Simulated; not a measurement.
# The cost of calculations on CH7AlOSn

CH7AlOSn (SMILES [CH3][SnH2][O][AlH2]) has 11 atoms, and is taken here as neutral and with spin multiplicity 1. A run at the CCSD(T)/def2-TZVPP level (252 basis functions) took 2.9 min, on 4 threads of an Arm Neoverse V1. Every run below took under five minutes.

Neighbour distances include: Sn–O 1.96 Å, Sn–C 2.13 Å, Al–O 1.68 Å, Sn–H 1.71 Å. Single points, run with an electronic-structure code. Settings: core potential. Each run used 4 threads of an Arm Neoverse V1.

| Method | Basis | Energy (hartree) | Correlation energy (hartree) | HOMO–LUMO gap (eV) | Dipole (D) | Wall time | Notes |
| --- | --- | --- | --- | --- | --- | --- | --- |
| PBE-D4 | def2-TZVPP (252 functions) | −574.08379 | – | 4.86 | 1.98 | 2.5 s | also forces |
| r²SCAN-D4 | def2-TZVPP (252 functions) | −574.36073 | – | 5.54 | 2.02 | 4.8 s | also forces |
| B3LYP-D4 | def2-TZVPP (252 functions) | −574.48958 | – | 6.54 | 2.00 | 4.9 s | also forces |
| PBE0-D4 | def2-TZVPP (252 functions) | −574.12830 | – | 6.96 | – | 2.9 s |  |
| ωB97X-V | def2-TZVPP (252 functions) | −574.27769 | – | 11.21 | – | 8.5 s |  |
| B2PLYP | def2-TZVPP (252 functions) | −573.95499 | – | – | – | 5.5 s | 11 frozen orbitals |
| MP2 | def2-QZVPP (476 functions) | −573.28245 | −1.08370 | – | – | 19 s | 11 frozen orbitals |
| CCSD(T) | def2-TZVPP (252 functions) | −573.07680 | −0.89393 | – | – | 2.9 min | 11 frozen orbitals |

With matching settings and hardware, r²SCAN-D4/def2-TZVPP took about 1.9 times as long as PBE-D4/def2-TZVPP, and B3LYP-D4/def2-TZVPP about 1.9 times. No ratio to PBE-D4/def2-TZVPP is drawn for the other higher levels, since the runs differ in settings.

The CCSD(T)/def2-TZVPP run was launched with `dft run in.yaml --threads 4 --pin off --events-out ev --progress --plain --max-ram 10444MiB`.

Times are wall-clock times, each measured once on a shared host, where other jobs can slow it. The program was a development build of December 2026, and later builds may differ in speed. Unless noted, its times include a search for a lower state from other starts. Results belong to these settings; their convergence is not shown here.
